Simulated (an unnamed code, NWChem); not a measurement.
CH4GeO: results and run times by method

CH4GeO has 7 atoms, and is taken here as neutral and with spin multiplicity 1. A run at the CCSD(T)/def2-TZVPP level (166 basis functions) finished in 25 s in the unnamed code, on 4 threads of an Arm Neoverse V1.

Neighbour distances: Ge–O 1.78 Å, C–O 1.41 Å, Ge–H 1.60 Å, C–H 1.09 to 1.10 Å. The geometry need not be a minimum. Single points, computed with the unnamed code. Each run used 4 threads of an Arm Neoverse V1.

Method     Basis                       Energy (hartree)  Correlation energy (hartree)  HOMO–LUMO gap (eV)  Wall time  Notes
BLYP-D4    def2-TZVPP (166 functions)  −2192.80774       –                             –                   1.1 s
PBE-D4     def2-TZVPP (166 functions)  −2192.32151       –                             –                   0.95 s
B97M-V     def2-TZVPP (166 functions)  −2192.35462       –                             –                   4.9 s
r²SCAN-D4  def2-TZVPP (166 functions)  −2192.69321       –                             –                   2.2 s
B3LYP-D4   def2-TZVPP (166 functions)  −2192.82901       –                             –                   1.4 s
PBE0-D4    def2-TZVPP (166 functions)  −2192.37529       –                             4.47                1.3 s
ωB97M-V    def2-TZVPP (166 functions)  −2192.60410       –                             –                   4.3 s
PBE-QIDH   def2-TZVPP (166 functions)  −2192.02378       –                             –                   2.5 s      11 frozen orbitals
MP2        def2-QZVPP (323 functions)  −2191.44700       −0.94420                      –                   8.0 s      11 frozen orbitals
RPA@PBE    def2-TZVPP (166 functions)  −2191.44368       −1.04271                      –                   2.2 s      11 frozen orbitals
CCSD(T)    def2-TZVPP (166 functions)  −2191.15043       −0.69574                      –                   25 s       11 frozen orbitals

On like hardware and at like settings, PBE-QIDH/def2-TZVPP took about 2.3 times as long as BLYP-D4/def2-TZVPP, RPA@PBE/def2-TZVPP about 2.1 times and CCSD(T)/def2-TZVPP about 23 times. No ratio to BLYP-D4/def2-TZVPP is drawn for MP2/def2-QZVPP, since the runs differ in settings.

Another geometry was used too. Neighbour distances: Ge–O 1.77 Å, C–O 1.41 Å, Ge–H 1.62 Å, C–H 1.09 to 1.10 Å. Single points, computed with NWChem 7.3.0. Each run used 1 thread of an AMD EPYC 9R45 (Zen 5).

Method   Basis                    Energy (hartree)  Correlation energy (hartree)  HOMO–LUMO gap (eV)  Dipole (D)  Notes
HF       def2-SVP (80 functions)  −2190.05145       –                             10.24               1.26        also forces
PBE0     def2-SVP (80 functions)  −2191.97418       –                             4.70                1.13        also forces
CCSD(T)  STO-3G (32 functions)    −2165.45946       −0.17480                      –                   –           11 frozen orbitals

No ratio to HF/def2-SVP is drawn for PBE0/def2-SVP or CCSD(T)/STO-3G, since the runs differ in settings.

The CCSD(T)/def2-TZVPP run was launched with:
    dft run in.yaml --threads 4 --pin off --events-out ev --progress --plain --max-ram 9574MiB

Times are wall-clock times, each measured once on a host shared with other jobs, which makes it rough. The unnamed code was a development build of December 2026, and later builds may differ in speed. Unless noted, its times include a search for a lower state from other starts. Results belong to these settings; their convergence is not shown here.
